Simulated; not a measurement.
# BeAlSbHF at 2 levels of theory: results, times and hardware

BeAlSbHF has 5 atoms, and is taken here as neutral and with spin multiplicity 1. A run at the r²SCAN-D4/def2-SVP level (72 basis functions) took 2.5 s, on 1 thread of an Arm Neoverse V1. Every run below took under ten seconds.

Neighbour distances include: Al–Sb 2.64 Å, Be–Sb 2.21 Å, Al–F 1.67 Å, Be–Al 2.30 Å. Single points, run with an electronic-structure code. Each one ran with 1 thread of an Arm Neoverse V1.

| Method | Basis | Energy (hartree) | Wall time | Notes |
| --- | --- | --- | --- | --- |
| r²SCAN-D4 | def2-SVP (72 functions) | −597.72226 | 2.5 s | no search from other starts; core potential |
| HF | STO-3G (47 functions) | −6603.40862 | 1.4 s |  |

No ratio is drawn from the two times, since the runs differ in settings.

The r²SCAN-D4/def2-SVP run was launched with `dft run input.yaml --threads 1 --pin off --max-ram 2610MiB --events-out events.jsonl --progress --plain --runs-dir runs`.

Each time is the wall time of a single run on a shared host, where other jobs can slow it. The times of the program are those of a development build of December 2026. Unless noted, its times include a search for a lower state from other starts. The results hold for the settings shown, and need not be converged.
